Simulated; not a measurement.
# CH3AlFO at 4 levels of theory: results, times and hardware

CH3AlFO (SMILES [CH2][Al]([OH])[F]) has 7 atoms, and is taken here as neutral and with spin multiplicity 2. A run at the CCSD(T)/def2-SVP level (75 basis functions) took 21 s, on 1 thread of an Intel Xeon at 2.5 GHz (Skylake/Cascade Lake). Every run below took under a minute.

Neighbour distances include: Al–F 1.68 Å, Al–O 1.71 Å, Al–C 1.92 Å, O–H 0.97 Å. Single points, computed with an electronic-structure code. Settings: unrestricted. Each one ran with 1 thread of an Intel Xeon at 2.5 GHz (Skylake/Cascade Lake).

| Method | Basis | Energy (hartree) | Correlation energy (hartree) | Dipole (D) | Wall time | Notes |
| --- | --- | --- | --- | --- | --- | --- |
| PBE0 | def2-TZVPD (187 functions) | −457.25483 | – | 0.79 | 21 s | also forces |
| MP2 | def2-TZVPP (177 functions) | −456.75654 | −0.71003 | – | 12 s | 8 frozen orbitals |
| CCSD(T) | def2-SVP (75 functions) | −456.27254 | −0.58442 | – | 21 s | 8 frozen orbitals |

No ratio to PBE0/def2-TZVPD is drawn for MP2/def2-TZVPP or CCSD(T)/def2-SVP, since the runs differ in settings.

Another geometry was used too. Neighbour distances include: Al–F 1.66 Å, Al–O 1.64 Å, Al–C 1.93 Å, O–H 0.94 Å. Single point, run with an electronic-structure code. Settings: def2-SVP (75 functions); unrestricted; no search from other starts. r²SCAN-D4 took 4.2 s on 1 thread of an Intel Xeon at 2.5 GHz (Skylake/Cascade Lake). Result: energy −457.10864 hartree.

The CCSD(T)/def2-SVP run was launched with `dft run input.yaml --threads 1 --pin off --max-ram 2610MiB --events-out events.jsonl --progress --plain --runs-dir runs`.

Each time is the wall time of a single run on a host shared with other jobs, which makes it rough. The program was a development build of December 2026, and later builds may differ in speed. Unless noted, its times include a search for a lower state from other starts. The results hold for the settings shown, and need not be converged.
